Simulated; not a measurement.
What PBE and CCSD(T) cost for ZrSi9H13OCl3

ZrSi9H13OCl3 has 27 atoms, and is taken here as neutral and with spin multiplicity 1. A run at the CCSD(T)/def2-SVP level (265 basis functions) finished in 15 s, on one NVIDIA H100 GPU and 11 threads of an AMD EPYC 7R13 (Zen 3). Every run below took under a minute.

Neighbour distances include: Zr–Cl 2.34 Å, Zr–Si 3.57 Å, Zr–O 1.89 Å, Si–Si 2.35 to 2.38 Å. Single points, computed with an electronic-structure code. Settings: core potential. Each one ran with one NVIDIA H100 GPU and 11 threads of an AMD EPYC 7R13 (Zen 3).

Method     Basis                     Energy (hartree)  Dipole (D)  Wall time  Notes
LDA        def2-TZVPP                −4101.17159       3.08        5.1 s      also forces
PBE-D4     def2-TZVPP                −4114.81323       2.95        10 s       also forces
B97M-V     def2-TZVPP                −4115.73028       2.68        10 s       also forces
r²SCAN-D4  def2-TZVPP                −4116.42575       2.93        13 s       also forces
B3LYP-D4   def2-TZVPP                −4117.04702       2.87        8.8 s      also forces
PBE0-D4    def2-TZVPP                −4115.15142       2.91        16 s       also forces
ωB97M-V    def2-TZVPP                −4116.34862       2.78        9.2 s      also forces
B2PLYP     def2-TZVPP                −4115.10414       –           14 s
MP2        def2-TZVPP                −4110.66401       –           8.9 s
CCSD(T)    def2-SVP (265 functions)  −4108.87301       –           15 s

No ratio to PBE-D4/def2-TZVPP is drawn for the higher levels, because of different settings or a GPU on a shared host.

Times are wall-clock times, each measured once on a host shared with other jobs, which makes it rough. Other jobs may have used the GPU too. The program was a development build of December 2026, and later builds may differ in speed. Unless noted, its times include a search for a lower state from other starts. The results hold for the settings shown, and need not be converged.
